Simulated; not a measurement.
# The cost of calculations on Cd17Se16

The system is a supercell of composition Cd17Se16 with a charge of +1 per cell. A run at the HSE06 level (33 atoms, 1×1×1 shifted k mesh) took 66 s, on one NVIDIA H100 GPU and 5 threads of an AMD EPYC 7R13 (Zen 3). Every run below took under five minutes.

Cell: 33 atoms, edges of 8.604, 8.604 and 14.042 Å, angles of 90°, 90° and 120°, 27.28 Å³ per atom. Single points with forces, populations and analysis of states, computed with an electronic-structure code. Settings: a 1×1×1 shifted k mesh; spin-polarised; symmetry off.
- r²SCAN (plane waves to 500 eV with PAW): 2.4 min on 5 threads of an AMD EPYC 7R13 (Zen 3); gap 0.47 eV, largest force 0.070 eV/Å, net moment 1.00 μB
- HSE06 (plane waves to 420 eV with PAW): 66 s on one NVIDIA H100 GPU and 5 threads of an AMD EPYC 7R13 (Zen 3); largest force 0.137 eV/Å

No ratio is drawn from the two times, since the runs differ in hardware and settings. At one k point in this cell, the results of HSE06 may be off.

The HSE06 run was launched with `dft run in.yaml --threads 5 --pin off --max-ram 61750MiB --runs-dir r --events-out ev --progress --plain --backend cuda --devices 0, --max-vram 37GiB`.

Times are wall-clock times, each measured once on a shared host, where other jobs can slow it. Other jobs may have used the GPU too. The program was a development build of December 2026, and later builds may differ in speed. With spin, its times can include a search for a lower state. Gaps lie between the cell's highest filled and lowest empty level on the k mesh. The 1×1×1 mesh is coarse, and a denser one would cost more. The results hold for the settings shown, and need not be converged.
